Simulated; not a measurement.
C2H3AlF: results and run times by method

C2H3AlF has 7 atoms, and is taken here with a charge of +1 and with spin multiplicity 1. A run at the CCSD(T)/def2-TZVP level (148 basis functions) finished in 79 s, on 1 thread of an AMD EPYC (Zen 3).

Neighbour distances: Al–F 1.78 Å, C–F 1.48 Å, C–C 1.30 Å, C–H 1.07 to 1.08 Å. Single points, computed with an electronic-structure code. Each one ran with 1 thread of an AMD EPYC (Zen 3).

Method     Basis                    Energy (hartree)  Wall time  Notes
r²SCAN-D4  def2-SVP (75 functions)  −419.64432        4.8 s      no search from other starts
HF         STO-3G (27 functions)    −413.43547        0.57 s

No ratio is drawn from the two times, since the runs differ in settings.

Another geometry was used too. Neighbour distances: Al–F 2.00 Å, C–F 1.48 Å, C–C 1.32 Å, C–H 1.09 to 1.10 Å. Single point, computed with an electronic-structure code. Settings: def2-TZVP (148 functions). CCSD(T) (8 frozen orbitals) took 79 s on 1 thread of an AMD EPYC (Zen 3). Result: energy −419.30436 hartree, correlation energy −0.65532 hartree.

The CCSD(T)/def2-TZVP run was launched with:
    dft run input.yaml --threads 1 --pin off --max-ram 2610MiB --events-out events.jsonl --progress --plain --runs-dir runs

Each time is the wall time of a single run on a shared host, where other jobs can slow it. The program was a development build of December 2026, and later builds may differ in speed. Unless noted, its times include a search for a lower state from other starts. The results hold for the settings shown, and need not be converged.
